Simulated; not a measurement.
Timings for ZnSiH3O2: HF and r²SCAN

ZnSiH3O2 has 7 atoms, and is taken here as neutral and with spin multiplicity 2. A run at the r²SCAN-D4/def2-SVP level (92 basis functions) finished in 1.6 s, on 2 threads of an Intel Xeon 6975P-C (Granite Rapids). Every run below took under ten seconds.

Neighbour distances include: Zn–Si 2.48 Å, Zn–O 2.06 Å, Si–O 1.56 to 1.63 Å, Zn–H 1.54 Å. Single points, run with an electronic-structure code. Settings: unrestricted. Hardware for each run: 2 threads of an Intel Xeon 6975P-C (Granite Rapids).

Method     Basis                    Energy (hartree)  Wall time  Notes
r²SCAN-D4  def2-SVP (92 functions)  −2220.58392       1.6 s      no search from other starts
HF         STO-3G (40 functions)    −2192.43199       3.6 s

No ratio is drawn from the two times, since the runs differ in settings. ⟨S²⟩ of the unrestricted determinant reaches 2.07, against 0.75 for a pure spin state.

The r²SCAN-D4/def2-SVP run was launched with:
    dft run input.yaml --threads 2 --pin off --max-ram 4350MiB --events-out events.jsonl --progress --plain --runs-dir runs

Times are wall-clock times, each measured once on a shared host, where other jobs can slow it. The program was a development build of December 2026, and later builds may differ in speed. Unless noted, its times include a search for a lower state from other starts. The results hold for the settings shown, and need not be converged.
